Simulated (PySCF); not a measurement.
# C4H11BN2S: results and run times by method

C4H11BN2S (SMILES CC#[N+][B-](C)(N)SC) has 19 atoms, and is taken here as neutral and with spin multiplicity 1. An NMR calculation at the PBE0/pcSseg-1 level (198 basis functions) finished in 39 s in PySCF, on 1 thread of an Intel Xeon 6975P-C (Granite Rapids).

Neighbour distances include: C–S 1.82 Å, B–S 2.01 Å, C–N 1.15 Å, C–C 1.43 Å. NMR calculations, computed with PySCF 2.14.0 (with in-house routines). Settings: density fitting. Hardware for each run: 1 thread of an Intel Xeon 6975P-C (Granite Rapids).
- OPBE (pcSseg-0, 98 functions; also field gradients and a triplet excitation): 16 s; mean C shielding 154.2 ppm, mean H shielding 32.05 ppm, HOMO–LUMO gap 2.45 eV
- LC-ωPBE (6-311G**, 218 functions): 46 s; mean C shielding 158.1 ppm, mean H shielding 31.08 ppm, HOMO–LUMO gap 9.56 eV
- PBE0 (pcSseg-1, 198 functions; also field gradients, a triplet excitation and fields on a grid): 39 s; mean C shielding 149.6 ppm, mean H shielding 30.51 ppm, HOMO–LUMO gap 4.62 eV

No ratio to OPBE/pcSseg-0 is drawn for LC-ωPBE/6-311G** or PBE0/pcSseg-1, since the runs differ in settings.

Times are wall-clock times, each measured once on a host shared with other jobs, which makes it rough. Results belong to these settings; their convergence is not shown here.
